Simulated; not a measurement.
# The cost of calculations on C4H5BOS

C4H5BOS (SMILES Bc1ccoc1S) has 12 atoms, and is taken here as neutral and with spin multiplicity 1. A run at the CCSD(T)/def2-SVP level (127 basis functions) took 17 s, on 2 threads of an Intel Xeon Platinum 8488C (Sapphire Rapids). Every run below took under a minute.

Neighbour distances include: C–S 1.74 Å, C–O 1.34 to 1.38 Å, C–C 1.35 to 1.45 Å, B–C 1.51 Å. Single points, run with an electronic-structure code. Hardware for each run: 2 threads of an Intel Xeon Platinum 8488C (Sapphire Rapids).

| Method | Basis | Energy (hartree) | Correlation energy (hartree) | Wall time | Notes |
| --- | --- | --- | --- | --- | --- |
| MP2 | def2-TZVPP (298 functions) | −652.65779 | −1.13466 | 9.9 s | 11 frozen orbitals |
| CCSD(T) | def2-SVP (127 functions) | −652.09754 | −1.00101 | 17 s | 11 frozen orbitals |

No ratio is drawn from the two times, since the runs differ in settings.

Another geometry was used too. Neighbour distances include: C–S 1.74 Å, C–O 1.34 to 1.36 Å, C–C 1.35 to 1.44 Å, B–C 1.52 Å. Single point, run with an electronic-structure code. Settings: def2-SVP (127 functions); no search from other starts. r²SCAN-D4 took 1.6 s on 2 threads of an Intel Xeon Platinum 8488C (Sapphire Rapids). Result: energy −653.17260 hartree, HOMO–LUMO gap 3.18 eV.

The CCSD(T)/def2-SVP run was launched with `dft run input.yaml --threads 2 --pin off --max-ram 5220MiB --events-out events.jsonl --progress --plain --runs-dir runs`.

Each time is the wall time of a single run on a host shared with other jobs, which makes it rough. The program was a development build of December 2026, and later builds may differ in speed. Unless noted, its times include a search for a lower state from other starts. The results hold for the settings shown, and need not be converged.
